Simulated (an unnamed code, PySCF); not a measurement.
# C5H10F2O: results and run times by method

C5H10F2O (SMILES COCCC(C)(F)F) has 18 atoms, and is taken here as neutral and with spin multiplicity 1. An NMR calculation at the PBE0/pcSseg-1 level (186 basis functions) took 22 s in PySCF, on 1 thread of an Intel Xeon Gold 6455B.

Neighbour distances: C–F 1.37 Å, C–O 1.40 to 1.41 Å, C–C 1.51 to 1.53 Å, C–H 1.08 to 1.10 Å. NMR calculations with field gradients, computed with PySCF 2.14.0 (with in-house routines). Settings: pcSseg-1 (186 functions); density fitting.

| Method | Mean C shielding (ppm) | Mean H shielding (ppm) | HOMO–LUMO gap (eV) | Wall time | Hardware |
| --- | --- | --- | --- | --- | --- |
| KT2 | 118.4 | 28.90 | 6.66 | 64 s | 1 thread, Arm Neoverse V2 |
| PW91 | 112.2 | 28.92 | 6.50 | 29 s | 1 thread, Intel Xeon Gold 6455B |
| PBE0 | 120.4 | 29.03 | 9.04 | 22 s | 1 thread, Intel Xeon Gold 6455B |

No ratio to KT2 is drawn for PBE0, since the runs differ in hardware and settings.

Another geometry was used too. Neighbour distances: C–F 1.37 Å, C–O 1.40 to 1.41 Å, C–C 1.52 to 1.53 Å, C–H 1.09 to 1.10 Å. Single point, run with the unnamed code. Settings: def2-SVP (162 functions); no search from other starts. r²SCAN-D4 result: energy −470.86056 hartree.

The r²SCAN-D4/def2-SVP run was launched with `dft run input.yaml --threads 4 --pin off --max-ram 7830MiB --events-out events.jsonl --progress --plain --runs-dir runs`.

Each time is the wall time of a single run on a shared host, where other jobs can slow it. The unnamed code was a development build of December 2026. The results hold for the settings shown, and need not be converged.
